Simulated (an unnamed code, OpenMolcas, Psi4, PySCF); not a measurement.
# The cost of calculations on CH2F3Si

CH2F3Si (SMILES [CH2][Si](F)(F)F) has 7 atoms, and is taken here as neutral and with spin multiplicity 2. A run at the CCSD(T)/def2-SVP level (84 basis functions) finished in 61 s in the unnamed code, on 1 thread of an Arm Neoverse V2.

Neighbour distances: Si–F 1.58 Å, Si–C 1.81 Å, C–H 1.08 Å. Single points, run with the unnamed code. Settings: def2-SVP (84 functions); unrestricted. Each one ran with 1 thread of an Arm Neoverse V2.

| Method | Energy (hartree) | Correlation energy (hartree) | Wall time | Notes |
| --- | --- | --- | --- | --- |
| BLYP | −628.05246 | – | 6.9 s |  |
| PBE | −627.61395 | – | 6.9 s |  |
| r²SCAN | −627.93835 | – | 17 s |  |
| HF | −626.08272 | – | 2.4 s |  |
| B3LYP | −628.12320 | – | 9.0 s |  |
| PBE0 | −627.65385 | – | 9.6 s |  |
| ωB97M-V | −627.99609 | – | 84 s |  |
| B2PLYP | −627.72206 | – | 11 s | 9 frozen orbitals |
| MP2 | −626.83443 | −0.75171 | 2.6 s | 9 frozen orbitals |
| RPA@PBE | −627.16810 | −1.13199 | 11 s | 9 frozen orbitals |
| CCSD(T) | −626.87188 | −0.78916 | 61 s | 9 frozen orbitals |

No ratio to PBE is drawn for the higher levels, because of different settings or searches for a lower state. MP2 gives 95 % of the correlation energy of CCSD(T).

The geometry is the same as above. Single points, run with Psi4 1.11. Settings: def2-SVP (84 functions); unrestricted.

| Method | Energy (hartree) | Correlation energy (hartree) | Dipole (D) | Hardware | Notes |
| --- | --- | --- | --- | --- | --- |
| PBE | −627.61395 | – | 2.17 | 1 thread, Intel Xeon 6975P-C (Granite Rapids) |  |
| r²SCAN | −627.93834 | – | 2.27 | 1 thread, Intel Xeon Platinum 8559C (Emerald Rapids) | also forces |
| HF | −626.08272 | – | 2.61 | 1 thread, Intel Xeon 6975P-C (Granite Rapids) | also forces |
| HSE06 | −627.69990 | – | 2.37 | 1 thread, Intel Xeon 6975P-C (Granite Rapids) | also forces |
| DSD-PBEP86 | −627.25489 | – | – | 1 thread, Intel Xeon 6975P-C (Granite Rapids) | 9 frozen orbitals; density fitting for correlation |
| MP2 | −626.83443 | −0.75171 | – | 1 thread, Intel Xeon 6975P-C (Granite Rapids) | 9 frozen orbitals |
| MP3 | −626.84722 | −0.76451 | – | 1 thread, Intel Xeon 6975P-C (Granite Rapids) | 9 frozen orbitals |
| CCSD | −626.85939 | −0.77668 | – | 1 thread, Intel Xeon 6975P-C (Granite Rapids) | 9 frozen orbitals |

MP2 gives 97 % of the correlation energy of CCSD.

The geometry is the same as above. Single points, computed with PySCF 2.14.0. Settings: def2-SVP (84 functions); unrestricted. Each run used 1 thread of an Arm Neoverse V2.

| Method | Energy (hartree) | Correlation energy (hartree) | Dipole (D) | Notes |
| --- | --- | --- | --- | --- |
| PBE | −627.61395 | – | 2.17 |  |
| r²SCAN | −627.93835 | – | 2.27 |  |
| PBE0 | −627.65385 | – | 2.37 |  |
| CCSD(T) | −626.87188 | −0.78916 | – | 9 frozen orbitals |

The geometry is the same as above. Single points, computed with OpenMolcas 26.06. Settings: def2-SVP (84 functions). Hardware for each run: 1 thread of an Intel Xeon 6975P-C (Granite Rapids).

| Method | Energy (hartree) | Dipole (D) | Notes |
| --- | --- | --- | --- |
| PBE | −627.61395 | 2.17 | unrestricted; also forces |
| r²SCAN | −627.93835 | 2.27 | unrestricted |
| HF | −626.08272 | 2.61 | unrestricted; also forces |
| B3LYP | −628.12320 | 2.31 | unrestricted; also forces |
| CCSD(T) | −626.87185 | – | 9 frozen orbitals; restricted open-shell |

The CCSD(T) (unnamed code) run was launched with `dft run input.yaml --threads 1 --pin off --max-ram 3480MiB --events-out events.jsonl --progress --plain --runs-dir runs`.

Times are wall-clock times, each measured once on a shared host, where other jobs can slow it. The times of the unnamed code are those of a development build of December 2026. Unless noted, its times include a search for a lower state from other starts. Results belong to these settings; their convergence is not shown here.
